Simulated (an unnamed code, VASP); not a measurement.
# The cost of calculations on LuCrB2O6

The system is a crystal of composition LuCrB2O6. A relaxation at fixed volume at the r²SCAN level (10 atoms, 6×6×6 k mesh) needed 48 s in the unnamed code, on 8 threads of an Intel Xeon Platinum 8259CL (Cascade Lake).

Starting cell: 10 atoms, space group R-3, edges of 5.836 Å, angles of 48.3°, 10.16 Å³ per atom. Relaxation at fixed volume, computed with the unnamed code. Further output: populations. Settings: plane waves to 500 eV with PAW; a 6×6×6 k mesh; spin-polarised. r²SCAN took 48 s on 8 threads of an Intel Xeon Platinum 8259CL (Cascade Lake). Result: gap 2.95 eV, net moment 3.00 μB.

The cell is the same as at the start above. Single point with forces, stress, populations and fields on a grid, computed with VASP 6.6.1. Settings: plane waves to 520 eV with PAW (B, Cr_pv, Lu, O); a 6×6×6 k mesh; spin-polarised; PBE. Result: gap 1.96 eV, pressure 0.7 GPa, largest force 0.038 eV/Å, net moment 3.00 μB.

The r²SCAN run was launched with `dft run input.yaml --threads 8 --pin off --max-ram 22528MiB --backend cpu --events-out ev --progress --plain --runs-dir out`.

Times are wall-clock times, each measured once on a host shared with other jobs, which makes it rough. The unnamed code was a development build of December 2026, and later builds may differ in speed. With spin, its times can include a search for a lower state. Gaps are read on the k mesh, which can miss the band edges. Results belong to these settings; their convergence is not shown here.
